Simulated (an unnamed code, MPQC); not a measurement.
# Timings for Li3H3: PBE, CCSD(T) and more

Li3H3 has 6 atoms, and is taken here as neutral and with spin multiplicity 1. A run at the CCSD(T)/def2-TZVPP level (99 basis functions) needed 0.90 s in the unnamed code, on 4 threads of an Arm Neoverse V2, building on an earlier run. Every run below took under a minute.

Neighbour distances: Li–Li 2.82 Å, Li–H 1.72 Å. Single points, computed with the unnamed code. Settings: no search from other starts. Hardware for each run: 4 threads of an Arm Neoverse V2.

| Method | Basis | Energy (hartree) | Correlation energy (hartree) | HOMO–LUMO gap (eV) | Wall time | Notes |
| --- | --- | --- | --- | --- | --- | --- |
| PBE-D4 | def2-TZVP (60 functions) | −24.28953 | – | 4.53 | 0.25 s | started from an earlier run |
| B97M-V | def2-TZVP (60 functions) | −24.47554 | – | 5.07 | 1.1 s | started from an earlier run |
| r²SCAN-D4 | def2-TZVP (60 functions) | −24.35023 | – | 5.26 | 0.60 s | started from an earlier run |
| HF | STO-3G (18 functions) | −23.74314 | – | 12.27 | 0.05 s |  |
| CAM-B3LYP-D4 | def2-TZVP (60 functions) | −24.34385 | – | 8.48 | 0.35 s | started from an earlier run |
| HSE06-D4 | def2-TZVP (60 functions) | −24.30312 | – | 5.57 | 0.35 s | started from an earlier run |
| r²SCANh-D4 | def2-TZVP (60 functions) | −24.34988 | – | 5.86 | 0.65 s | started from an earlier run |
| B2PLYP | def2-TZVP (60 functions) | −24.34327 | – | – | 0.40 s | no frozen orbitals; started from an earlier run |
| MP2 | def2-TZVP (60 functions) | −24.26178 | −0.15835 | – | 0.10 s | no frozen orbitals; started from an earlier run |
| RPA@PBE | def2-TZVP (60 functions) | −24.45165 | −0.35846 | – | 0.40 s | no frozen orbitals; started from an earlier run |
| CCSD(T) | def2-TZVPP (99 functions) | −24.32285 | −0.21576 | – | 0.90 s | no frozen orbitals; started from an earlier run |

No ratio to PBE-D4/def2-TZVP is drawn for the higher levels, because of different settings or a start from an earlier run.

Another geometry was used too. Neighbour distances: Li–Li 2.61 Å, Li–H 1.58 Å. Single points, run with MPQC 2.3.1. Settings: started from an earlier run.

| Method | Basis | Energy (hartree) | Correlation energy (hartree) | HOMO–LUMO gap (eV) | Wall time | Hardware | Notes |
| --- | --- | --- | --- | --- | --- | --- | --- |
| SVWN5 | def2-SVP (42 functions) | −23.88094 | – | 4.56 | 15 s | 1 thread, Arm Neoverse N1 | also forces |
| B3LYP | def2-TZVP (60 functions) | −24.40348 | – | 6.07 | 39 s | 1 thread, Arm Neoverse N1 | also forces |
| MP2 | cc-pVDZ (57 functions) | −24.16481 | −0.07810 | – | 4.5 s | 1 thread, Intel Xeon at 2.7 GHz |  |

No ratio to SVWN5/def2-SVP is drawn for B3LYP/def2-TZVP or MP2/cc-pVDZ, since the runs differ in hardware or settings.

The CCSD(T)/def2-TZVPP run was launched with `dft run in.yaml --threads 4 --pin off --events-out ev --progress --plain --max-ram 3916MiB`.

Times are wall-clock times, each measured once on a host shared with other jobs, which makes it rough. The times of the unnamed code are those of a development build of December 2026. Results belong to these settings; their convergence is not shown here.
